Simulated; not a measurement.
# Zn17Sn16P32: results and run times by method

The system is a supercell of composition Zn17Sn16P32. A run at the HSE06 level (65 atoms, 1×1×1 shifted k mesh) took 26 s, on one NVIDIA GB200 GPU and 8 threads of an Arm Neoverse V2. Every run below took under a minute.

Cell: 65 atoms, edges of 11.244, 11.244 and 11.281 Å, angles of 90°, 21.94 Å³ per atom. Single point with forces, populations and analysis of states, run with an electronic-structure code. Settings: plane waves to 420 eV with PAW; a 1×1×1 shifted k mesh; no spin polarisation; symmetry off. HSE06 took 26 s on one NVIDIA GB200 GPU and 8 threads of an Arm Neoverse V2. Result: largest force 0.395 eV/Å.

At one k point in this cell, the results of HSE06 may be off.

Starting cell: 65 atoms, edges of 11.244, 11.244 and 11.281 Å, angles of 90°, 21.94 Å³ per atom. Its atoms' positions may differ from those above. Relaxation of the atoms, computed with an electronic-structure code. Further output: populations. Settings: plane waves to 420 eV with PAW; a 1×1×1 shifted k mesh; no spin polarisation; symmetry off. PBEsol took 5.1 s on one NVIDIA GB200 GPU and 8 threads of an Arm Neoverse V2. Result: gap 0.49 eV.

The HSE06 run was launched with `dft run in.yaml --threads 8 --pin off --max-ram 118750MiB --runs-dir r --events-out ev --progress --plain --backend cuda --devices 0, --max-vram 170GiB`.

Times are wall-clock times, each measured once on a shared host, where other jobs can slow it. Other jobs may have used the GPU too. The program was a development build of December 2026, and later builds may differ in speed. Gaps lie between the cell's highest filled and lowest empty level on the k mesh. Results belong to these settings; their convergence is not shown here.
